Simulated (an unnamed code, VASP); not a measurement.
# The cost of calculations on GeBi2O4

The system is a crystal of composition GeBi2O4. A relaxation of cell and atoms at the r²SCAN+rVV10 level (7 atoms, 6×6×6 k mesh) needed 2.1 h in VASP, with 1 MPI rank on an Intel Xeon.

Starting cell: 7 atoms, space group I4/mmm, edges of 5.291 Å, angles of 115.6°, 115.6° and 97.9°, 15.80 Å³ per atom. Relaxation of cell and atoms, run with VASP 6.6.1. Settings: plane waves to 660 eV with PAW (Bi_d, Ge_d, O); a 6×6×6 k mesh; no spin polarisation. r²SCAN+rVV10 took 2.1 h with 1 MPI rank on an Intel Xeon. Result: relaxed volume 15.80 Å³/atom, no gap.

The time of r²SCAN+rVV10 includes a first relaxation with PBE, which took 29 min.

Starting cell: 7 atoms, space group P1, edges of 5.368, 5.335 and 5.292 Å, angles of 113.7°, 116.1° and 99.7°, 16.16 Å³ per atom. Relaxation of cell and atoms, run with the unnamed code. Further output: fields on a grid. Settings: plane waves to 420 eV with PAW; a 4×4×4 k mesh; no spin polarisation; PBEsol. Result: relaxed volume 16.93 Å³/atom, gap 0.98 eV.

Each step of the r²SCAN+rVV10 run was launched with `mpirun -np 1 vasp_std > vasp.out`.

Times are wall-clock times, each measured once on a host shared with other jobs, which makes it rough. Gaps are read on the k mesh, which can miss the band edges. Results belong to these settings; their convergence is not shown here.
